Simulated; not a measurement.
# What PBE and CCSD(T) cost for B4P4

B4P4 has 8 atoms, and is taken here with a charge of +1 and with spin multiplicity 2. A run at the CCSD(T)/def2-SVP level (128 basis functions) finished in 39 s, on 4 threads of an Arm Neoverse V1, building on an earlier run.

Neighbour distances: P–P 2.08 Å, B–P 1.74 to 1.87 Å, B–B 1.61 to 1.89 Å. Single points, computed with an electronic-structure code. Settings: unrestricted; no search from other starts; started from an earlier run. Each one ran with 4 threads of an Arm Neoverse V1.
- BLYP-D4 (def2-TZVP, 272 functions): 18 s; energy −1464.51111 hartree
- PBE-D4 (def2-TZVP, 272 functions; also forces): 19 s; energy −1463.74788 hartree
- r²SCAN-D4 (def2-TZVP, 272 functions): 44 s; energy −1464.34182 hartree
- PBE0-D4 (def2-TZVP, 272 functions): 70 s; energy −1463.85336 hartree
- ωB97X-V (def2-TZVP, 272 functions): 1.7 min; energy −1464.22697 hartree
- CCSD(T) (def2-SVP, 128 functions; 24 frozen orbitals): 39 s; energy −1461.63535 hartree, correlation energy −0.81799 hartree

No ratio to PBE-D4/def2-TZVP is drawn for the higher levels, since the runs differ in settings. ⟨S²⟩ of the unrestricted determinant reaches 1.40, against 0.75 for a pure spin state. The T1 diagnostic reaches 0.048, so coupled cluster is less dependable here than usual.

The CCSD(T)/def2-SVP run was launched with `dft run in.yaml --threads 4 --pin off --events-out ev --progress --plain --max-ram 4787MiB`.

Each time is the wall time of a single run on a host shared with other jobs, which makes it rough. The times of the program are those of a development build of December 2026. The results hold for the settings shown, and need not be converged.
